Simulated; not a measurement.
# CH6AlAsSi: results and run times by method

CH6AlAsSi has 10 atoms, and is taken here with a charge of −1 and with spin multiplicity 2. A run at the PBE-QIDH/STO-3G level (47 basis functions) took 1.4 s, on 4 threads of an Arm Neoverse V2. Every run below took under ten seconds.

Neighbour distances include: Si–As 2.42 Å, Al–As 2.39 Å, C–As 2.05 Å, Al–Si 2.34 Å. Single point, computed with an electronic-structure code. Settings: 6-31G* (94 functions); unrestricted. PBEsol took 6.5 s on 4 threads of an Arm Neoverse V2. Result: energy −2805.72224 hartree.

Another geometry was used too. Neighbour distances include: Si–As 2.33 Å, Al–As 2.30 Å, C–As 1.96 Å, Al–Si 2.25 Å. The geometry need not be a minimum. Single point, computed with an electronic-structure code. Settings: STO-3G (47 functions); unrestricted. PBE-QIDH (20 frozen orbitals) took 1.4 s on 4 threads of an Arm Neoverse V2. Result: energy −2776.24912 hartree.

The PBE-QIDH/STO-3G run was launched with `dft run in.yaml --threads 4 --pin off --events-out ev --progress --plain --max-ram 10444MiB`.

Times are wall-clock times, each measured once on a host shared with other jobs, which makes it rough. The program was a development build of December 2026, and later builds may differ in speed. Unless noted, its times include a search for a lower state from other starts. The results hold for the settings shown, and need not be converged.
